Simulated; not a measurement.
# Zn47SnO48 at 3 levels of theory: results, times and hardware

The system is a supercell of composition Zn47SnO48 with a charge of +1 per cell. A run at the HSE06 level (96 atoms, 1×1×1 k mesh) needed 67 s, on one NVIDIA H100 GPU and 4 threads of an AMD EPYC 7R13 (Zen 3), building on an earlier run. Every run below took under five minutes.

Cell: 96 atoms, edges of 11.362, 11.362 and 10.588 Å, angles of 90°, 90° and 120°, 12.33 Å³ per atom. Single points with forces, run with an electronic-structure code. Settings: spin-polarised; total moment held. Each run used one NVIDIA H100 GPU and 4 threads of an AMD EPYC 7R13 (Zen 3).
- PBE (plane waves to 420 eV with PAW (an earlier set); 2×2×2 shifted mesh; started from an earlier run; also populations, field gradients and analysis of states): 31 s; no gap, largest force 0.379 eV/Å, net moment 1.00 μB
- r²SCAN (plane waves to 500 eV with PAW (an earlier set); 1×1×1 mesh): 4.9 s; gap 0.05 eV, largest force 0.218 eV/Å, net moment 1.00 μB
- HSE06 (plane waves to 420 eV with PAW (an earlier set); 1×1×1 mesh; started from an earlier run; also populations, field gradients and analysis of states): 67 s; gap 0.28 eV, largest force 0.423 eV/Å, net moment 1.00 μB

No ratio to PBE is drawn for r²SCAN or HSE06, since the runs differ in settings. At one k point in this cell, the results of HSE06 may be off.

Times are wall-clock times, each measured once on a shared host, where other jobs can slow it. Other jobs may have used the GPU too. The program was a development build of December 2026, and later builds may differ in speed. With spin, its times can include a search for a lower state. Gaps lie between the cell's highest filled and lowest empty level on the k mesh. The results hold for the settings shown, and need not be converged.
